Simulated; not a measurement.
# SnNH2O at 4 levels of theory: results, times and hardware

SnNH2O (SMILES [NH2][Sn]=[O]) has 5 atoms, and is taken here as neutral and with spin multiplicity 2. A run at the CCSD(T)/def2-SVP level (64 basis functions) took 8.4 s, on 1 thread of an AMD EPYC 9R45 (Zen 5). Every run below took under a minute.

Neighbour distances: Sn–O 2.02 Å, Sn–N 2.02 Å, N–H 1.01 to 1.02 Å. Single points, computed with an electronic-structure code. Settings: unrestricted; core potential. Each run used 1 thread of an AMD EPYC 9R45 (Zen 5).
- PBE0 (def2-TZVPD, 151 functions; also forces): 13 s; energy −345.36216 hartree, dipole 2.86 D
- MP2 (def2-TZVPP, 140 functions; 6 frozen orbitals): 14 s; energy −344.58569 hartree, correlation energy −0.71068 hartree
- CCSD(T) (def2-SVP, 64 functions; 6 frozen orbitals): 8.4 s; energy −344.14303 hartree, correlation energy −0.44967 hartree

No ratio to PBE0/def2-TZVPD is drawn for MP2/def2-TZVPP or CCSD(T)/def2-SVP, since the runs differ in settings.

Another geometry was used too. Neighbour distances: Sn–O 1.83 Å, Sn–N 2.18 Å, N–H 1.01 to 1.02 Å. Single point, run with an electronic-structure code. Settings: def2-SVP (64 functions); unrestricted; no search from other starts; core potential. r²SCAN-D4 took 1.4 s on 1 thread of an AMD EPYC 9R45 (Zen 5). Result: energy −345.32658 hartree.

The CCSD(T)/def2-SVP run was launched with `dft run input.yaml --threads 1 --pin off --max-ram 2610MiB --events-out events.jsonl --progress --plain --runs-dir runs`.

Times are wall-clock times, each measured once on a shared host, where other jobs can slow it. The program was a development build of December 2026, and later builds may differ in speed. Unless noted, its times include a search for a lower state from other starts. The results hold for the settings shown, and need not be converged.
